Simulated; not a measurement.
# In2P2 at 3 levels of theory: results, times and hardware

In2P2 has 4 atoms, and is taken here with a charge of +1 and with spin multiplicity 2. A run at the PBE0-D4/def2-TZVP level (174 basis functions) needed 3.0 s, on 4 threads of an AMD EPYC 9R45 (Zen 5). Every run below took under ten seconds.

Neighbour distances: In–P 2.76 Å, P–P 2.07 Å. Single points, run with an electronic-structure code. Settings: def2-TZVP (174 functions); unrestricted; no search from other starts; core potential. Each one ran with 4 threads of an AMD EPYC 9R45 (Zen 5).
- PBE-D4 (started from an earlier run): 1.1 s; energy −1062.53307 hartree
- r²SCAN-D4 (started from an earlier run): 2.5 s; energy −1062.90706 hartree
- PBE0-D4: 3.0 s; energy −1062.56813 hartree

No ratio to PBE-D4 is drawn for r²SCAN-D4 or PBE0-D4, because of different settings or a start from an earlier run.

The PBE0-D4 run was launched with `dft run in.yaml --threads 4 --pin off --events-out ev --progress --plain --max-ram 4787MiB`.

Times are wall-clock times, each measured once on a shared host, where other jobs can slow it. The program was a development build of December 2026, and later builds may differ in speed. Results belong to these settings; their convergence is not shown here.
